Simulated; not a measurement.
# Timings for WH6OF2: PBE and BHLYP

WH6OF2 has 10 atoms, and is taken here as neutral and with spin multiplicity 1. A geometry optimisation at the BHLYP-D4/def2-SVP level (104 basis functions) finished in 2.7 min, on 2 threads of an Intel Xeon Platinum 8259CL (Cascade Lake). Every run below took under five minutes.

Neighbour distances at the start include: W–F 1.84 to 1.87 Å, W–O 1.90 Å, W–H 1.66 to 1.70 Å, O–H 0.96 Å. No bond of normal length joins WH4OF2 and H2, which come within 2.13 Å. Geometry optimisation, run with an electronic-structure code. Settings: def2-SVP (104 functions); core potential. BHLYP-D4 took 2.7 min on 2 threads of an Intel Xeon Platinum 8259CL (Cascade Lake). Result: energy −345.16902 hartree, dipole 0.74 D.

Neighbour distances at the start include: W–F 1.85 to 1.89 Å, W–O 1.94 Å, W–H 1.69 to 1.72 Å, O–H 0.97 Å. No bond of normal length joins WH4OF2 and H2, which come within 2.22 Å. Geometry optimisation, run with an electronic-structure code. Settings: def2-SVP (104 functions); core potential. PBE-D4 took 70 s on 2 threads of an Intel Xeon Platinum 8488C (Sapphire Rapids). Result: energy −345.20868 hartree, dipole 1.74 D.

The BHLYP-D4 run was launched with `dft run input.yaml --threads 2 --pin off --max-ram 3072MiB --backend cpu --events-out ev --progress --plain --runs-dir out`.

Times are wall-clock times, each measured once on a host shared with other jobs, which makes it rough. The program was a development build of December 2026, and later builds may differ in speed. Unless noted, its times include a search for a lower state from other starts. The results hold for the settings shown, and need not be converged.
